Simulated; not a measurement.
# C2H2AlP at 2 levels of theory: results, times and hardware

C2H2AlP (SMILES C#[C][Al+][PH-]) has 6 atoms, and is taken here as neutral and with spin multiplicity 1. A run at the r²SCAN-D4/def2-SVP level (74 basis functions) took 1.9 s, on 1 thread of an Arm Neoverse V1.

Neighbour distances include: Al–P 2.19 Å, Al–C 1.97 Å, C–C 1.22 Å, P–H 1.41 Å. Single points, run with an electronic-structure code. Hardware for each run: 1 thread of an Arm Neoverse V1.

| Method | Basis | Energy (hartree) | Wall time | Notes |
| --- | --- | --- | --- | --- |
| r²SCAN-D4 | def2-SVP (74 functions) | −660.76201 | 1.9 s | no search from other starts |
| HF | STO-3G (30 functions) | −651.73315 | 0.14 s |  |

No cost ratio is given, since the runs differ in settings.

The r²SCAN-D4/def2-SVP run was launched with `dft run input.yaml --threads 1 --pin off --max-ram 2610MiB --events-out events.jsonl --progress --plain --runs-dir runs`.

Times are wall-clock times, each measured once on a host shared with other jobs, which makes it rough. The times of the program are those of a development build of December 2026. Unless noted, its times include a search for a lower state from other starts. Results belong to these settings; their convergence is not shown here.
